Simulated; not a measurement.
# BGeNH6O: results and run times by method

BGeNH6O (SMILES NB[O][GeH3]) has 10 atoms, and is taken here as neutral and with spin multiplicity 1. A run at the CCSD(T)/def2-SVP level (104 basis functions) finished in 16 s, on 2 threads of an Intel Xeon at 2.5 GHz (Skylake/Cascade Lake).

Neighbour distances include: Ge–O 1.79 Å, B–O 1.37 Å, B–N 1.41 Å, Ge–H 1.54 to 1.55 Å. Single points, computed with an electronic-structure code. Hardware for each run: 2 threads of an Intel Xeon at 2.5 GHz (Skylake/Cascade Lake).

| Method | Basis | Energy (hartree) | Correlation energy (hartree) | HOMO–LUMO gap (eV) | Dipole (D) | Wall time | Notes |
| --- | --- | --- | --- | --- | --- | --- | --- |
| PBE0 | def2-TZVPD (222 functions) | −2235.15591 | – | 7.77 | 2.33 | 23 s | also forces |
| MP2 | def2-TZVPP (225 functions) | −2233.84673 | −0.81289 | – | – | 10 s | 12 frozen orbitals |
| CCSD(T) | def2-SVP (104 functions) | −2233.30460 | −0.72495 | – | – | 16 s | 12 frozen orbitals |

No ratio to PBE0/def2-TZVPD is drawn for MP2/def2-TZVPP or CCSD(T)/def2-SVP, since the runs differ in settings.

Another geometry was used too. Neighbour distances include: Ge–O 1.72 Å, B–O 1.35 Å, B–N 1.39 Å, Ge–H 1.49 to 1.51 Å. Single point, computed with an electronic-structure code. Settings: def2-SVP (104 functions); no search from other starts. r²SCAN-D4 took 4.2 s on 2 threads of an Intel Xeon at 2.5 GHz (Skylake/Cascade Lake). Result: energy −2235.05584 hartree.

The CCSD(T)/def2-SVP run was launched with `dft run input.yaml --threads 2 --pin off --max-ram 4350MiB --events-out events.jsonl --progress --plain --runs-dir runs`.

Times are wall-clock times, each measured once on a shared host, where other jobs can slow it. The program was a development build of December 2026, and later builds may differ in speed. Unless noted, its times include a search for a lower state from other starts. Results belong to these settings; their convergence is not shown here.
